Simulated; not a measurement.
# How long does B3LYP take for CH5BF?

CH5BF has 8 atoms, and is taken here as neutral and with spin multiplicity 2. A geometry optimisation at the B3LYP/def2-SVP level (67 basis functions) took 33 s, on 2 threads of an Arm Neoverse V1.

Neighbour distances at the start: B–F 1.33 Å, B–C 1.56 Å, C–H 1.10 to 1.11 Å, B–H 1.21 Å. No bond of normal length joins CH4BF and H, which come within 2.13 Å. Geometry optimisation, run with an electronic-structure code. Settings: def2-SVP (67 functions); unrestricted. B3LYP took 33 s on 2 threads of an Arm Neoverse V1. Result: energy −165.64281 hartree, dipole 1.25 D.

Neighbour distances at the start: B–F 1.33 Å, B–C 1.56 Å, C–H 1.10 to 1.11 Å, B–H 1.21 Å. No bond of normal length joins CH4BF and H, which come within 2.13 Å. Geometry optimisation, run with an electronic-structure code. Settings: def2-SVP (67 functions); unrestricted. r²SCAN-D4 took 32 s on 2 threads of an Arm Neoverse V1. Result: energy −165.54345 hartree, dipole 1.29 D.

The B3LYP run was launched with `dft run input.yaml --threads 2 --pin off --max-ram 3072MiB --backend cpu --events-out ev --progress --plain --runs-dir out`.

Times are wall-clock times, each measured once on a host shared with other jobs, which makes it rough. The program was a development build of December 2026, and later builds may differ in speed. Unless noted, its times include a search for a lower state from other starts. The results hold for the settings shown, and need not be converged.
